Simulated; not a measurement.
SnSiNH6F: results and run times by method

SnSiNH6F (SMILES F[SiH2][NH2+][SnH2-]) has 10 atoms, and is taken here as neutral and with spin multiplicity 1. A run at the CCSD(T)/def2-SVP level (102 basis functions) needed 7.5 s, on 2 threads of an Intel Xeon Platinum 8375C (Ice Lake). Every run below took under ten seconds.

Neighbour distances include: Sn–N 2.41 Å, Si–F 1.63 Å, Si–N 1.78 Å, Sn–H 1.79 to 1.80 Å. Single points, computed with an electronic-structure code. Settings: core potential. Each run used 2 threads of an Intel Xeon Platinum 8375C (Ice Lake).

Method   Basis                       Energy (hartree)  Correlation energy (hartree)  HOMO–LUMO gap (eV)  Dipole (D)  Wall time  Notes
PBE0     def2-TZVPD (230 functions)  −661.87001        –                             4.87                1.98        6.3 s      also forces
MP2      def2-TZVPP (238 functions)  −660.75120        −0.92857                      –                   –           5.4 s      11 frozen orbitals
CCSD(T)  def2-SVP (102 functions)    −660.14465        −0.63591                      –                   –           7.5 s      11 frozen orbitals

No ratio to PBE0/def2-TZVPD is drawn for MP2/def2-TZVPP or CCSD(T)/def2-SVP, since the runs differ in settings.

Another geometry was used too. Neighbour distances include: Sn–N 2.57 Å, Si–F 1.60 Å, Si–N 1.74 Å, Sn–H 1.81 Å. Single point, run with an electronic-structure code. Settings: def2-SVP (102 functions); no search from other starts; core potential. r²SCAN-D4 took 1.4 s on 2 threads of an Intel Xeon Platinum 8375C (Ice Lake). Result: energy −661.80903 hartree, HOMO–LUMO gap 3.47 eV.

The CCSD(T)/def2-SVP run was launched with:
    dft run input.yaml --threads 2 --pin off --max-ram 4350MiB --events-out events.jsonl --progress --plain --runs-dir runs

Each time is the wall time of a single run on a shared host, where other jobs can slow it. The times of the program are those of a development build of December 2026. Unless noted, its times include a search for a lower state from other starts. Results belong to these settings; their convergence is not shown here.
